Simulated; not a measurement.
What PBE and HSE06 cost for Si11O23Cl

The system is a supercell of composition Si11O23Cl. A run at the HSE06 level (35 atoms, 1×1×1 shifted k mesh) took 2.9 min, on 8 threads of an Arm Neoverse V2, building on an earlier run.

Cell: 35 atoms, edges of 7.454, 7.454 and 10.042 Å, angles of 70.3°, 70.3° and 71.4°, 13.75 Å³ per atom. Single points with forces, run with an electronic-structure code. Settings: a 1×1×1 shifted k mesh; spin-polarised; total moment held. Hardware for each run: 8 threads of an Arm Neoverse V2.

Method  Basis                         Gap (eV)  Largest force (eV/Å)  Net moment (μB)  Wall time  Notes
PBE     PAW (an earlier set), 550 eV  0.31      0.028                 3.00             9.1 s
r²SCAN  PAW (an earlier set), 500 eV  0.80      1.165                 3.00             17 s
HSE06   PAW (an earlier set), 420 eV  2.16      1.914                 3.00             2.9 min    started from an earlier run; also populations, field gradients and analysis of states

No ratio to PBE is drawn for r²SCAN or HSE06, since the runs differ in settings.

The HSE06 run was launched with:
    dft run input.yaml --threads 8 --pin off --max-ram 18841MiB --backend cpu --events-out ev --progress --plain --runs-dir out

Each time is the wall time of a single run on a host shared with other jobs, which makes it rough. The program was a development build of December 2026, and later builds may differ in speed. With spin, its times can include a search for a lower state. Gaps lie between the cell's highest filled and lowest empty level on the k mesh. The 1×1×1 mesh is coarse, and a denser one would cost more. The results hold for the settings shown, and need not be converged.
